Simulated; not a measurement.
# How long does CCSDT(Q) take for CN?

CN has 2 atoms, and is taken here with a charge of +1 and with spin multiplicity 5, which need not be its ground state. A run at the CCSDT(Q)/cc-pVTZ level (60 basis functions) finished in 48 s, on 1 thread of an AMD EPYC 7B13 (Zen 3).

Neighbour distances: C–N 1.34 Å. Single points, run with an electronic-structure code.

| Method | Basis | Energy (hartree) | Correlation energy (hartree) | Wall time | Hardware | Notes |
| --- | --- | --- | --- | --- | --- | --- |
| LDA | cc-pVTZ (60 functions) | −91.24989 | – | 0.57 s | 1 thread, AMD EPYC 7B13 (Zen 3) | unrestricted |
| PBE | cc-pVTZ (60 functions) | −91.96626 | – | 0.79 s | 1 thread, AMD EPYC 7B13 (Zen 3) | unrestricted |
| r²SCAN | cc-pVTZ (60 functions) | −92.03926 | – | 2.1 s | 1 thread, AMD EPYC 7B13 (Zen 3) | unrestricted; also forces |
| HF | cc-pVTZ (60 functions) | −91.69049 | – | 0.30 s | 1 thread, AMD EPYC 7B13 (Zen 3) | unrestricted |
| B3LYP | cc-pVTZ (60 functions) | −92.07926 | – | 0.54 s | 1 thread, AMD EPYC 7B13 (Zen 3) | unrestricted |
| PBE0 | cc-pVTZ (60 functions) | −91.97547 | – | 0.73 s | 1 thread, AMD EPYC 7B13 (Zen 3) | unrestricted; also forces |
| r²SCANh | cc-pVTZ (60 functions) | −92.03626 | – | 1.7 s | 1 thread, AMD EPYC 7B13 (Zen 3) | unrestricted |
| B2PLYP | cc-pVTZ (60 functions) | −92.01083 | – | 0.85 s | 1 thread, AMD EPYC 7B13 (Zen 3) | 2 frozen orbitals; unrestricted |
| MP2 | 6-31G* (30 functions) | −91.80263 | −0.14053 | 0.24 s | 1 thread, Arm Neoverse V1 | 2 frozen orbitals; unrestricted |
| RPA@PBE | cc-pVTZ (60 functions) | −92.04239 | −0.37332 | 1.0 s | 1 thread, AMD EPYC 7B13 (Zen 3) | 2 frozen orbitals; unrestricted |
| MRCISD+Q(8,6) | STO-3G (10 functions) | −90.61103 | – | 0.42 s | 1 thread, AMD EPYC 7B13 (Zen 3) | frozen core; restricted open-shell |
| CCSD(T) | cc-pVTZ (60 functions) | −91.90453 | −0.21404 | 7.0 s | 1 thread, AMD EPYC 7B13 (Zen 3) | 2 frozen orbitals; unrestricted; also forces |
| CCSD(T) | def2-QZVPP (114 functions) | −91.92283 | −0.22552 | 7.5 s | 4 threads, Arm Neoverse N1 | 2 frozen orbitals; unrestricted |
| CCSDT(Q) | cc-pVTZ (60 functions) | −91.90653 | −0.21604 | 48 s | 1 thread, AMD EPYC 7B13 (Zen 3) | 2 frozen orbitals; unrestricted |
| CCSDTQ | 6-31G (18 functions) | −91.73226 | −0.10983 | 14 s | 1 thread, Arm Neoverse V1 | 2 frozen orbitals; unrestricted |
| full CI | 6-31G (18 functions) | −91.73222 | – | 4.8 s | 1 thread, Arm Neoverse V1 | 2 frozen orbitals; restricted open-shell |

No ratio to PBE/cc-pVTZ is drawn for the higher levels, because of different hardware or settings or searches for a lower state. CCSDT(Q)/cc-pVTZ lies 2.00 millihartree below CCSD(T)/cc-pVTZ. The T1 diagnostic reaches 0.047, so coupled cluster is less dependable here than usual.

The CCSDT(Q)/cc-pVTZ run was launched with `dft run in.yaml --threads 1 --pin off --events-out ev --progress --plain --max-ram 2393MiB`.

Each time is the wall time of a single run on a host shared with other jobs, which makes it rough. The times of the program are those of a development build of December 2026. Unless noted, its times include a search for a lower state from other starts. Results belong to these settings; their convergence is not shown here.
